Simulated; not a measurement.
# The cost of calculations on C4H9BrSi

C4H9BrSi (SMILES C=CC[SiH](C)Br) has 15 atoms, and is taken here as neutral and with spin multiplicity 1. A run at the CCSD(T)/def2-SVP level (151 basis functions) needed 56 s, on 2 threads of an Arm Neoverse V2. Every run below took under a minute.

Neighbour distances include: Si–Br 2.25 Å, Si–C 1.87 to 1.89 Å, C–C 1.34 to 1.49 Å, Si–H 1.49 Å. Single points, computed with an electronic-structure code. Hardware for each run: 2 threads of an Arm Neoverse V2.

| Method | Basis | Energy (hartree) | Correlation energy (hartree) | Wall time | Notes |
| --- | --- | --- | --- | --- | --- |
| MP2 | def2-TZVPP (340 functions) | −3019.25738 | −1.07524 | 15 s | 18 frozen orbitals |
| CCSD(T) | def2-SVP (151 functions) | −3018.56626 | −0.97614 | 56 s | 18 frozen orbitals |

No cost ratio is given, since the runs differ in settings.

Another geometry was used too. Neighbour distances include: Si–Br 2.24 Å, Si–C 1.89 to 1.91 Å, C–C 1.32 to 1.49 Å, Si–H 1.46 Å. Single point, computed with an electronic-structure code. Settings: def2-SVP (151 functions); no search from other starts. r²SCAN-D4 took 3.3 s on 2 threads of an Arm Neoverse V2. Result: energy −3020.88276 hartree, HOMO–LUMO gap 5.75 eV.

The CCSD(T)/def2-SVP run was launched with `dft run input.yaml --threads 2 --pin off --max-ram 5220MiB --events-out events.jsonl --progress --plain --runs-dir runs`.

Each time is the wall time of a single run on a shared host, where other jobs can slow it. The times of the program are those of a development build of December 2026. Unless noted, its times include a search for a lower state from other starts. Results belong to these settings; their convergence is not shown here.
